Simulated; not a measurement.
# C2H7NOSi: results and run times by method

C2H7NOSi (SMILES CN(C)[Si]O) has 12 atoms, and is taken here as neutral and with spin multiplicity 1. A run at the CCSD(T)/def2-TZVPP level (264 basis functions) finished in 42 s, on 4 threads of an Intel Xeon 6975P-C (Granite Rapids). Every run below took under a minute.

Neighbour distances include: Si–O 1.66 Å, Si–N 1.73 Å, C–N 1.44 to 1.45 Å, O–H 0.96 Å. Single points, run with an electronic-structure code. Hardware for each run: 4 threads of an Intel Xeon 6975P-C (Granite Rapids).

| Method | Basis | Energy (hartree) | Correlation energy (hartree) | HOMO–LUMO gap (eV) | Dipole (D) | Wall time | Notes |
| --- | --- | --- | --- | --- | --- | --- | --- |
| BLYP-D4 | def2-TZVPP (264 functions) | −499.97349 | – | 4.12 | – | 1.1 s |  |
| revPBE-D4 | def2-TZVPP (264 functions) | −499.92681 | – | 4.12 | – | 1.2 s |  |
| B97M-V | def2-TZVPP (264 functions) | −499.92073 | – | 4.51 | – | 3.8 s |  |
| r²SCAN-D4 | def2-TZVPP (264 functions) | −499.88136 | – | 4.41 | 3.32 | 2.1 s | also forces |
| HSE06-D4 | def2-TZVPP (264 functions) | −499.65010 | – | 5.21 | – | 1.8 s |  |
| PBE0-D4 | def2-TZVPP (264 functions) | −499.66823 | – | 5.99 | – | 1.6 s |  |
| ωB97X-V | def2-TZVPP (264 functions) | −499.91208 | – | 10.33 | – | 3.5 s |  |
| B2PLYP | def2-TZVPP (264 functions) | −499.74072 | – | – | – | 3.1 s | 9 frozen orbitals |
| MP2 | def2-QZVPP (508 functions) | −499.17852 | −0.97319 | – | – | 14 s | 9 frozen orbitals |
| RPA@PBE | def2-TZVPP (264 functions) | −499.61065 | −1.48341 | – | – | 3.5 s | 9 frozen orbitals |
| CCSD(T) | def2-TZVPP (264 functions) | −499.17272 | −0.98675 | – | – | 42 s | 9 frozen orbitals |

On like hardware and at like settings, B2PLYP/def2-TZVPP took about 2.7 times as long as BLYP-D4/def2-TZVPP, RPA@PBE/def2-TZVPP about 3.1 times and CCSD(T)/def2-TZVPP about 36 times. No ratio to BLYP-D4/def2-TZVPP is drawn for r²SCAN-D4/def2-TZVPP or MP2/def2-QZVPP, since the runs differ in settings.

The CCSD(T)/def2-TZVPP run was launched with `dft run in.yaml --threads 4 --pin off --events-out ev --progress --plain --max-ram 10444MiB`.

Times are wall-clock times, each measured once on a host shared with other jobs, which makes it rough. The program was a development build of December 2026, and later builds may differ in speed. Unless noted, its times include a search for a lower state from other starts. Results belong to these settings; their convergence is not shown here.
